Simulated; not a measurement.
# Timings for C2H6AlCl: PBE, PBE0 and more

C2H6AlCl has 10 atoms, and is taken here as neutral and with spin multiplicity 3, which need not be its ground state. A run at the PBE0-D4/def2-TZVP level (172 basis functions) took 4.2 s, on 4 threads of an Arm Neoverse V1.

Neighbour distances: Al–Cl 2.13 Å, Al–C 1.96 Å, C–H 1.11 Å. Single points, computed with an electronic-structure code. Settings: def2-TZVP (172 functions); unrestricted; no search from other starts. Hardware for each run: 4 threads of an Arm Neoverse V1.
- PBE-D4 (started from an earlier run): 3.1 s; energy −781.97094 hartree
- r²SCAN-D4 (started from an earlier run): 6.5 s; energy −782.29698 hartree
- PBE0-D4: 4.2 s; energy −782.03235 hartree

No ratio to PBE-D4 is drawn for r²SCAN-D4 or PBE0-D4, because of different settings or a start from an earlier run.

The PBE0-D4 run was launched with `dft run in.yaml --threads 4 --pin off --events-out ev --progress --plain --max-ram 3916MiB`.

Times are wall-clock times, each measured once on a shared host, where other jobs can slow it. The times of the program are those of a development build of December 2026. Results belong to these settings; their convergence is not shown here.
